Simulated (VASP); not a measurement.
US at 2 levels of theory: results, times and hardware

The system is a crystal of composition US. A run at the r²SCAN level (4 atoms, 6×6×4 k mesh) needed 13 min in VASP, with 1 MPI rank on an AMD EPYC 7R13 (Zen 3).

Cell: 4 atoms, space group P4/nmm, edges of 4.617, 4.617 and 5.818 Å, angles of 90°, 31.01 Å³ per atom. Single point with forces, stress and populations, computed with VASP 6.6.1. Settings: plane waves to 500 eV with PAW (S, U); a 4×4×4 k mesh; spin-polarised. PBEsol took 1.8 min with 1 MPI rank on an Intel Xeon 6975P-C (Granite Rapids). Result: no gap, pressure −4.2 GPa, largest force 0.083 eV/Å, net moment 7.67 μB.

Another cell: 4 atoms, space group P4/nmm, edges of 3.734, 3.734 and 6.638 Å, angles of 90°, 23.14 Å³ per atom. Single point with forces, stress and fields on a grid, computed with VASP 6.6.1. Settings: plane waves to 800 eV with PAW (S, U); a 6×6×4 k mesh; no spin polarisation. r²SCAN took 13 min with 1 MPI rank on an AMD EPYC 7R13 (Zen 3). Result: no gap, pressure −7.5 GPa, largest force 0.976 eV/Å.

The forces show that the atoms are well away from equilibrium. The time of r²SCAN includes a first step with PBE, which took 2.6 min. A busy host probably lengthened the run of r²SCAN.

Each step of the r²SCAN run was launched with:
    mpirun -np 1 vasp_std > vasp.out

Times are wall-clock times, each measured once on a shared host, where other jobs can slow it. Some runs may not have reached the lowest state. The results hold for the settings shown, and need not be converged.
